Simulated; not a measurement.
# SrGe2Te3: results and run times by method

The system is a crystal of composition SrGe2Te3. A run at the r²SCAN level (6 atoms, 8×8×8 k mesh) took 30 s, on 2 threads of an Arm Neoverse V2. Every run below took under a minute.

Cell: 6 atoms, space group I4/mmm, edges of 10.017 Å, angles of 154.4°, 154.4° and 36.5°, 31.13 Å³ per atom. Single points with forces, stress and bands on a path, computed with an electronic-structure code. Settings: an 8×8×8 k mesh; no spin polarisation. Hardware for each run: 2 threads of an Arm Neoverse V2.

| Method | Basis | Gap (eV) | Pressure (GPa) | Largest force (eV/Å) | Wall time |
| --- | --- | --- | --- | --- | --- |
| PBE | PAW, 420 eV | 1.04 | 0.5 | 0.097 | 16 s |
| r²SCAN | PAW, 500 eV | 1.07 | 0.0 | 0.001 | 30 s |

No ratio is drawn from the two times, since the runs differ in settings.

The r²SCAN run was launched with `dft run input.yaml --threads 2 --pin off --max-ram 3686MiB --backend cpu --events-out ev --progress --plain --runs-dir out`.

Each time is the wall time of a single run on a shared host, where other jobs can slow it. The times of the program are those of a development build of December 2026. Gaps are read on the k mesh, which can miss the band edges. The results hold for the settings shown, and need not be converged.
